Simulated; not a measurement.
# What HF and r²SCAN cost for C3H4CaF2

C3H4CaF2 has 10 atoms, and is taken here as neutral and with spin multiplicity 1. A run at the r²SCAN-D4/def2-SVP level (114 basis functions) took 3.3 s, on 2 threads of an Arm Neoverse V1. Every run below took under ten seconds.

Neighbour distances include: Ca–F 1.87 Å, Ca–C 2.35 to 3.01 Å, C–F 1.40 Å, C–C 1.33 to 1.45 Å. Single points, run with an electronic-structure code. Hardware for each run: 2 threads of an Arm Neoverse V1.
- r²SCAN-D4 (def2-SVP, 114 functions; no search from other starts): 3.3 s; energy −993.49827 hartree
- HF (STO-3G, 42 functions): 0.28 s; energy −980.37578 hartree

No ratio is drawn from the two times, since the runs differ in settings.

The r²SCAN-D4/def2-SVP run was launched with `dft run input.yaml --threads 2 --pin off --max-ram 4350MiB --events-out events.jsonl --progress --plain --runs-dir runs`.

Each time is the wall time of a single run on a shared host, where other jobs can slow it. The program was a development build of December 2026, and later builds may differ in speed. Unless noted, its times include a search for a lower state from other starts. Results belong to these settings; their convergence is not shown here.
